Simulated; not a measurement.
# The cost of calculations on C2H5ClSi

C2H5ClSi (SMILES [CH2+][CH][SiH2]Cl) has 9 atoms, and is taken here with a charge of +1 and with spin multiplicity 2. A run at the PBE0/def2-TZVPD level (208 basis functions) needed 47 s, on 2 threads of an Intel Xeon at 2.5 GHz (Skylake/Cascade Lake).

Neighbour distances include: Si–Cl 1.98 Å, Si–C 2.04 Å, C–C 1.29 Å, Si–H 1.46 Å. Single points, computed with an electronic-structure code. Settings: unrestricted. Each run used 2 threads of an Intel Xeon 6975P-C (Granite Rapids).

| Method | Basis | Energy (hartree) | Wall time | Notes |
| --- | --- | --- | --- | --- |
| r²SCAN-D4 | def2-SVP (89 functions) | −828.15476 | 1.9 s | no search from other starts |
| HF | STO-3G (33 functions) | −817.61284 | 0.60 s |  |

No cost ratio is given, since the runs differ in settings.

Another geometry was used too. Neighbour distances include: Si–Cl 2.09 Å, Si–C 1.85 Å, C–C 1.34 Å, Si–H 1.48 Å. Single point, computed with an electronic-structure code. Settings: def2-TZVPD (208 functions); unrestricted. PBE0 took 47 s on 2 threads of an Intel Xeon at 2.5 GHz (Skylake/Cascade Lake). Result: energy −828.23446 hartree.

The PBE0/def2-TZVPD run was launched with `dft run input.yaml --threads 2 --pin off --max-ram 4350MiB --events-out events.jsonl --progress --plain --runs-dir runs`.

Each time is the wall time of a single run on a host shared with other jobs, which makes it rough. The program was a development build of December 2026, and later builds may differ in speed. Unless noted, its times include a search for a lower state from other starts. The results hold for the settings shown, and need not be converged.
